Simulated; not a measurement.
# Timings for Hf3Si: PBE, CCSD(T) and more

Hf3Si has 4 atoms, and is taken here as neutral and with spin multiplicity 1. A run at the CCSD(T)/def2-TZVP level (157 basis functions) needed 90 s, on 4 threads of an Arm Neoverse V2, building on an earlier run. Every run below took under five minutes.

Neighbour distances: Hf–Hf 2.72 to 2.84 Å, Hf–Si 2.53 Å. Single points, computed with an electronic-structure code. Settings: def2-TZVP (157 functions); no search from other starts; core potential; started from an earlier run. Hardware for each run: 4 threads of an Arm Neoverse V2.

| Method | Energy (hartree) | Correlation energy (hartree) | HOMO–LUMO gap (eV) | Wall time | Notes |
| --- | --- | --- | --- | --- | --- |
| PBE-D4 | −433.26029 | – | 0.14 | 2.5 s |  |
| B97M-V | −433.23799 | – | 0.35 | 12 s |  |
| r²SCAN-D4 | −433.33381 | – | 0.42 | 6.5 s |  |
| HF | −431.00749 | – | 5.28 | 3.8 s |  |
| B3LYP-D4 | −433.36462 | – | 1.28 | 4.0 s |  |
| LC-ωPBE | −433.13586 | – | 5.28 | 9.0 s |  |
| ωB97M-V | −432.99116 | – | 4.81 | 52 s |  |
| RPA@PBE | −432.42861 | −1.51351 | – | 13 s | 5 frozen orbitals |
| CCSD(T) | −432.08851 | −1.08101 | – | 90 s | 5 frozen orbitals |

No ratio to PBE-D4 is drawn for the higher levels, because of a start from an earlier run. The T1 diagnostic reaches 0.070, so coupled cluster is less dependable here than usual.

The CCSD(T) run was launched with `dft run in.yaml --threads 4 --pin off --events-out ev --progress --plain --max-ram 3916MiB`.

Times are wall-clock times, each measured once on a host shared with other jobs, which makes it rough. The program was a development build of December 2026, and later builds may differ in speed. Results belong to these settings; their convergence is not shown here.
